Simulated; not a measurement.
Timings for B5NH12O12: PBE and r²SCAN

The system is a periodic cell of composition B5NH12O12. A run at the r²SCAN level (60 atoms, 2×3×3 k mesh) took 5.4 min, on 1 thread of an Arm Neoverse V1. Every run below took under ten minutes.

Cell: 60 atoms, space group Aea2, edges of 11.461, 7.256 and 7.256 Å, angles of 100°, 90° and 90°, 9.91 Å³ per atom. Single points with forces, stress, populations and field gradients, computed with an electronic-structure code. Settings: a 2×3×3 k mesh; no spin polarisation. Each one ran with 1 thread of an Arm Neoverse V1.

Method  Basis        Gap (eV)  Pressure (GPa)  Largest force (eV/Å)  Wall time
PBE     PAW, 420 eV  5.50      −0.3            0.187                 2.5 min
r²SCAN  PAW, 500 eV  6.02      −3.5            0.624                 5.4 min

No cost ratio is given, since the runs differ in settings.

The r²SCAN run was launched with:
    dft run input.yaml --threads 1 --pin off --max-ram 2560MiB --backend cpu --events-out ev --progress --plain --runs-dir out

Times are wall-clock times, each measured once on a host shared with other jobs, which makes it rough. The times of the program are those of a development build of December 2026. Gaps are read on the k mesh, which can miss the band edges. The results hold for the settings shown, and need not be converged.
